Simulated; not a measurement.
# CHCl3Mo: results and run times by method

CHCl3Mo has 6 atoms, and is taken here with a charge of +1 and with spin multiplicity 2. A run at the PBE0-D4/def2-TZVP level (188 basis functions) took 14 s, on 4 threads of an Arm Neoverse V2, building on an earlier run.

Neighbour distances: Mo–Cl 2.26 Å, Mo–C 1.70 Å, C–H 1.09 Å. Single points, computed with an electronic-structure code. Settings: def2-TZVP (188 functions); unrestricted; no search from other starts; core potential; started from an earlier run. Each one ran with 4 threads of an Arm Neoverse V2.
- PBE-D4: 9.5 s; energy −1486.78219 hartree
- r²SCAN-D4: 24 s; energy −1487.27235 hartree
- PBE0-D4: 14 s; energy −1486.81559 hartree

No ratio to PBE-D4 is drawn for r²SCAN-D4 or PBE0-D4, because of a start from an earlier run.

The PBE0-D4 run was launched with `dft run in.yaml --threads 4 --pin off --events-out ev --progress --plain --max-ram 3916MiB`.

Each time is the wall time of a single run on a shared host, where other jobs can slow it. The program was a development build of December 2026, and later builds may differ in speed. Results belong to these settings; their convergence is not shown here.
